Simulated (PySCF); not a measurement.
[The picture that belongs here is missing.]

*Benzene (C6H6). Natural orbitals of the π active space, CASSCF(6,6), triplet state at the geometry of the singlet, in order of falling occupation.*

Level of theory: cc-pVDZ basis (PySCF), at a geometry from GFN2-xTB.

Question: What are the natural occupation numbers?

Answer: A 1.91, B 1.47, C 1.47, D 0.54, E 0.53, F 0.09.

Question: Where does the lowest triplet lie relative to the singlet, at this geometry and within this active space?

Answer: 4.51 eV above it by NEVPT2 (+4.00 eV by CASSCF).
